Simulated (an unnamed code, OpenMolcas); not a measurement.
# How long does CCSD(T) take for C2H2Cl2Sn?

C2H2Cl2Sn (SMILES C#[C][SnH]([Cl])[Cl]) has 7 atoms, and is taken here as neutral and with spin multiplicity 3, which need not be its ground state. A run at the CCSD(T)/def2-SVP level (100 basis functions) took 5.4 min in the unnamed code, on 1 thread of an Arm Neoverse V1.

Neighbour distances include: Sn–Cl 2.31 Å, Sn–C 2.06 Å, C–C 1.20 Å, Sn–H 1.69 Å. Single points, run with the unnamed code. Settings: def2-SVP (100 functions); unrestricted; core potential. Hardware for each run: 1 thread of an Arm Neoverse V1.

| Method | Energy (hartree) | Correlation energy (hartree) | Wall time | Notes |
| --- | --- | --- | --- | --- |
| PBE | −1211.08945 | – | 85 s |  |
| revPBE | −1211.42851 | – | 1.7 min |  |
| HF | −1208.75246 | – | 55 s |  |
| B3LYP | −1211.67134 | – | 48 s |  |
| PBE0 | −1211.18490 | – | 58 s |  |
| ωB97M-V | −1211.44948 | – | 6.1 min |  |
| B2PLYP | −1210.91220 | – | 92 s | 16 frozen orbitals |
| MP2 | −1209.31088 | −0.55842 | 71 s | 16 frozen orbitals |
| RPA@PBE | −1209.64861 | −0.97807 | 2.2 min | 16 frozen orbitals |
| CCSD(T) | −1209.39083 | −0.63836 | 5.4 min | 16 frozen orbitals |

No ratio to PBE is drawn for the higher levels, because of different settings or searches for a lower state. MP2 gives 87 % of the correlation energy of CCSD(T).

The geometry is the same as above. Single points, run with OpenMolcas 26.06. Settings: def2-SVP (100 functions); unrestricted; core potential. Each run used 1 thread of an Intel Xeon Platinum 8259CL (Cascade Lake).

| Method | Energy (hartree) | Dipole (D) |
| --- | --- | --- |
| PBE | −1211.08945 | 2.91 |
| r²SCAN | −1211.55744 | 3.60 |
| HF | −1208.72440 | 3.96 |
| PBE0 | −1211.15585 | 2.41 |

The CCSD(T) run was launched with `dft run molecule.yaml --threads 1 --pin off --max-ram 3480MiB --events-out events.jsonl --progress --plain --runs-dir runs`.

Each time is the wall time of a single run on a host shared with other jobs, which makes it rough. The unnamed code was a development build of December 2026, and later builds may differ in speed. Unless noted, its times include a search for a lower state from other starts. Results belong to these settings; their convergence is not shown here.
